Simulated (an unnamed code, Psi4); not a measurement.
# How long does CCSD(T) take for HfH4O4?

HfH4O4 (SMILES [OH][Hf]([OH])([OH])[OH]) has 9 atoms, and is taken here as neutral and with spin multiplicity 3, which need not be its ground state. A run at the CCSD(T)/def2-SVP level (108 basis functions) finished in 8.2 min in the unnamed code, on 1 thread of an Intel Xeon Platinum 8375C (Ice Lake).

Neighbour distances: Hf–O 1.93 Å, O–H 0.95 Å. Single points, computed with Psi4 1.11. Settings: def2-SVP (108 functions); unrestricted; core potential.

| Method | Energy (hartree) | Correlation energy (hartree) | Dipole (D) | Notes |
| --- | --- | --- | --- | --- |
| PBE | −350.82088 | – | 0.04 |  |
| TPSS | −351.13963 | – | 0.02 | also forces |
| r²SCAN | −350.97108 | – | 0.02 |  |
| HF | −349.03021 | – | 2.41 | also forces |
| HSE06 | −350.77663 | – | 0.05 | also forces |
| M06-2X | −350.84511 | – | 1.65 | also forces |
| ωB97X | −350.98811 | – | 0.95 | also forces |
| DSD-PBEP86 | −350.32987 | – | – | 4 frozen orbitals; density fitting for correlation |
| MP2 | −349.97211 | −0.94190 | – | 4 frozen orbitals |
| MP3 | −349.97249 | −0.94228 | – | 4 frozen orbitals |

The geometry is the same as above. Single points, run with the unnamed code. Settings: def2-SVP (108 functions); unrestricted; core potential. Each one ran with 1 thread of an Intel Xeon Platinum 8375C (Ice Lake).

| Method | Energy (hartree) | Correlation energy (hartree) | Wall time | Notes |
| --- | --- | --- | --- | --- |
| PBE | −350.82088 | – | 1.7 min |  |
| r²SCAN | −350.97093 | – | 4.2 min |  |
| HF | −349.03021 | – | 57 s |  |
| MP2 | −349.97211 | −0.94190 | 42 s | 4 frozen orbitals |
| CCSD(T) | −350.02122 | −0.99101 | 8.2 min | 4 frozen orbitals |

No ratio to PBE is drawn for r²SCAN, MP2 or CCSD(T), because of different settings or searches for a lower state. MP2 gives 95 % of the correlation energy of CCSD(T).

The CCSD(T) run was launched with `dft run run.yaml --threads 1 --pin off --max-ram 3480MiB --events-out events.jsonl --progress --plain --runs-dir runs`.

Times are wall-clock times, each measured once on a host shared with other jobs, which makes it rough. The unnamed code was a development build of December 2026, and later builds may differ in speed. Unless noted, its times include a search for a lower state from other starts. Results belong to these settings; their convergence is not shown here.
